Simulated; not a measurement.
# C3H6Te: results and run times by method

C3H6Te (SMILES C=CC[TeH]) has 10 atoms, and is taken here as neutral and with spin multiplicity 1. A run at the RPA@HF/def2-TZVP level (179 basis functions) needed 83 s, on 1 thread of an Intel Xeon at 2.5 GHz (Skylake/Cascade Lake). Every run below took under five minutes.

Neighbour distances: C–Te 2.17 Å, C–C 1.33 to 1.48 Å, Te–H 1.66 Å, C–H 1.08 to 1.09 Å. Single points, computed with an electronic-structure code. Hardware for each run: 1 thread of an Intel Xeon at 2.5 GHz (Skylake/Cascade Lake).

| Method | Basis | Energy (hartree) | Correlation energy (hartree) | HOMO–LUMO gap (eV) | Dipole (D) | Wall time | Notes |
| --- | --- | --- | --- | --- | --- | --- | --- |
| HF | def2-SVP (98 functions) | −383.96418 | – | 10.89 | 1.08 | 19 s | core potential; also forces |
| B3LYP | def2-SVP (98 functions) | −385.91109 | – | 4.83 | 0.90 | 32 s | core potential; also forces |
| PBE0 | def2-SVP (98 functions) | −385.68302 | – | 5.26 | 0.96 | 30 s | core potential; also forces |
| RPA@HF | def2-TZVP (179 functions) | −385.14836 | −1.04290 | – | – | 83 s | 7 frozen orbitals; core potential |
| CCSDT | ANO-RCC-MB (48 functions) | −6907.99831 | −0.24195 | – | – | 2.3 min | 21 frozen orbitals; low accuracy setting; also forces |
| CCSDT(Q) | STO-6G (48 functions) | −6697.77123 | −0.25875 | – | – | 26 s | 21 frozen orbitals; low accuracy setting |

With matching settings and hardware, PBE0/def2-SVP took about 1.6 times as long as HF/def2-SVP. No ratio to HF/def2-SVP is drawn for RPA@HF/def2-TZVP, CCSDT/ANO-RCC-MB or CCSDT(Q)/STO-6G, since the runs differ in settings.

The RPA@HF/def2-TZVP run was launched with `dft run job.yaml --threads 1 --pin off --max-ram 2610MiB --events-out events.jsonl --progress --plain --runs-dir runs`.

Times are wall-clock times, each measured once on a shared host, where other jobs can slow it. The program was a development build of December 2026, and later builds may differ in speed. Unless noted, its times include a search for a lower state from other starts. The results hold for the settings shown, and need not be converged.
